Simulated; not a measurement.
# How long does CCSD(T) take for InSiH5O3?

InSiH5O3 has 10 atoms, and is taken here as neutral and with spin multiplicity 1. A run at the CCSD(T)/def2-SVP level (111 basis functions) finished in 20 s, on 2 threads of an Arm Neoverse V1. Every run below took under a minute.

Neighbour distances include: In–Si 2.93 Å, In–O 2.10 to 2.42 Å, Si–O 1.61 to 1.72 Å, In–H 1.72 Å. Single points, run with an electronic-structure code. Settings: core potential. Hardware for each run: 2 threads of an Arm Neoverse V1.

| Method | Basis | Energy (hartree) | Correlation energy (hartree) | HOMO–LUMO gap (eV) | Dipole (D) | Wall time | Notes |
| --- | --- | --- | --- | --- | --- | --- | --- |
| PBE0 | def2-SVPD (165 functions) | −707.83522 | – | 7.04 | 1.76 | 9.3 s | also forces |
| MP2 | def2-TZVPP (255 functions) | −707.06201 | −1.13308 | – | – | 9.3 s | 12 frozen orbitals |
| CCSD(T) | def2-SVP (111 functions) | −706.31501 | −0.80012 | – | – | 20 s | 12 frozen orbitals |

No ratio to PBE0/def2-SVPD is drawn for MP2/def2-TZVPP or CCSD(T)/def2-SVP, since the runs differ in settings.

Another geometry was used too. Neighbour distances include: In–Si 2.87 Å, In–O 2.08 to 2.39 Å, Si–O 1.59 to 1.69 Å, In–H 1.68 to 1.69 Å. Single point, computed with an electronic-structure code. Settings: def2-SVP (111 functions); no search from other starts; core potential. r²SCAN-D4 took 2.5 s on 2 threads of an Arm Neoverse V1. Result: energy −708.10412 hartree, HOMO–LUMO gap 5.70 eV.

The CCSD(T)/def2-SVP run was launched with `dft run input.yaml --threads 2 --pin off --max-ram 5220MiB --events-out events.jsonl --progress --plain --runs-dir runs`.

Each time is the wall time of a single run on a shared host, where other jobs can slow it. The program was a development build of December 2026, and later builds may differ in speed. Unless noted, its times include a search for a lower state from other starts. The results hold for the settings shown, and need not be converged.
